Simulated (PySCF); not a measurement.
# LaNH6O3: results and run times by method

LaNH6O3 has 11 atoms, and is taken here with a charge of −1 and with spin multiplicity 1. A run at the M06-L level (117 basis functions) took 11 s in PySCF, on 2 threads of an Arm Neoverse V2, building on an earlier run. Every run below took under a minute.

Neighbour distances: La–O 2.38 to 2.39 Å, La–N 2.88 Å, O–H 0.96 Å, N–H 1.02 Å. Single points with forces, run with PySCF 2.14.0. Settings: La lcecp-0-SVP with ECP47, O def2-SVP, H def2-SVP, N def2-SVP (117 functions); density fitting; one f electron in the core, outside the multiplicity; started from an earlier run. Each run used 2 threads of an Arm Neoverse V2.

| Method | Energy (hartree) | HOMO–LUMO gap (eV) | Wall time |
| --- | --- | --- | --- |
| M06-L | −309.99943 | 2.84 | 11 s |
| TPSS | −310.07567 | 2.45 | 10 s |

No cost ratio is given, because of a start from an earlier run. The highest filled level lies above zero in at least one run, where the extra charge is then held only by the finite basis.

The M06-L run was launched with `OMP_NUM_THREADS=2 python run.py`.

Each time is the wall time of a single run on a shared host, where other jobs can slow it. The results hold for the settings shown, and need not be converged.
